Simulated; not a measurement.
# How long does r²SCAN take for CH3BCl2Ge?

CH3BCl2Ge has 8 atoms, and is taken here as neutral and with spin multiplicity 1. A run at the r²SCAN-D4/def2-SVP level (111 basis functions) took 2.1 s, on 2 threads of an Intel Xeon Platinum 8259CL (Cascade Lake). Every run below took under ten seconds.

Neighbour distances include: Ge–Cl 2.48 Å, Ge–C 2.15 Å, B–Ge 2.55 Å, B–Cl 1.71 to 1.80 Å. Single points, run with an electronic-structure code. Each one ran with 2 threads of an Intel Xeon Platinum 8259CL (Cascade Lake).

| Method | Basis | Energy (hartree) | HOMO–LUMO gap (eV) | Wall time | Notes |
| --- | --- | --- | --- | --- | --- |
| r²SCAN-D4 | def2-SVP (111 functions) | −3061.52492 | 3.67 | 2.1 s | no search from other starts |
| HF | STO-3G (49 functions) | −3024.46584 | – | 0.38 s |  |

No ratio is drawn from the two times, since the runs differ in settings.

The r²SCAN-D4/def2-SVP run was launched with `dft run input.yaml --threads 2 --pin off --max-ram 4350MiB --events-out events.jsonl --progress --plain --runs-dir runs`.

Each time is the wall time of a single run on a shared host, where other jobs can slow it. The program was a development build of December 2026, and later builds may differ in speed. Unless noted, its times include a search for a lower state from other starts. Results belong to these settings; their convergence is not shown here.
